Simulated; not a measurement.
# ZrNH2Cl3: results and run times by method

ZrNH2Cl3 has 7 atoms, and is taken here with a charge of −1 and with spin multiplicity 2. A run at the PBE0-D4/def2-TZVPD level (233 basis functions) finished in 25 s, on 2 threads of an Arm Neoverse V2, building on an earlier run. Every run below took under a minute.

Neighbour distances: Zr–Cl 2.35 to 2.36 Å, Zr–N 2.00 Å, N–H 1.03 Å. Single points, run with an electronic-structure code. Settings: def2-TZVPD (233 functions); unrestricted; no search from other starts; core potential; started from an earlier run. Hardware for each run: 2 threads of an Arm Neoverse V2.

| Method | Energy (hartree) | Wall time |
| --- | --- | --- |
| PBE-D4 | −1483.38156 | 21 s |
| r²SCAN-D4 | −1483.89916 | 22 s |
| PBE0-D4 | −1483.47107 | 25 s |

No ratio to PBE-D4 is drawn for r²SCAN-D4 or PBE0-D4, because of a start from an earlier run. The highest filled level lies above zero in at least one run, where the extra charge is then held only by the finite basis.

The PBE0-D4 run was launched with `dft run in.yaml --threads 2 --pin off --events-out ev --progress --plain --max-ram 4352MiB`.

Each time is the wall time of a single run on a host shared with other jobs, which makes it rough. The program was a development build of December 2026, and later builds may differ in speed. The results hold for the settings shown, and need not be converged.
